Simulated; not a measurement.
How long does PBE0 take for ZnHBrCl2?

ZnHBrCl2 has 5 atoms, and is taken here as neutral and with spin multiplicity 1. A geometry optimisation at the PBE0/def2-SVP level (104 basis functions) took 17 s, on 2 threads of an Intel Xeon 6975P-C (Granite Rapids).

Neighbour distances at the start: Zn–Cl 2.10 to 2.21 Å, Br–H 1.50 Å. No bond of normal length joins ZnCl2 and HBr, which come within 2.57 Å. Geometry optimisation, computed with an electronic-structure code. Settings: def2-SVP (104 functions). PBE0 took 17 s on 2 threads of an Intel Xeon 6975P-C (Granite Rapids). Result: energy −5272.96206 hartree, dipole 2.39 D.

Neighbour distances at the start: Zn–Cl 2.10 to 2.21 Å, Br–H 1.51 Å. No bond of normal length joins ZnCl2 and HBr, which come within 2.57 Å. Geometry optimisation, run with an electronic-structure code. Settings: def2-SVP (104 functions). PBE took 6.0 s on 2 threads of an AMD EPYC 9R45 (Zen 5). Result: energy −5272.76346 hartree, dipole 1.91 D.

The PBE0 run was launched with:
    dft run input.yaml --threads 2 --pin off --max-ram 3072MiB --backend cpu --events-out ev --progress --plain --runs-dir out

Times are wall-clock times, each measured once on a host shared with other jobs, which makes it rough. The program was a development build of December 2026, and later builds may differ in speed. Unless noted, its times include a search for a lower state from other starts. The results hold for the settings shown, and need not be converged.
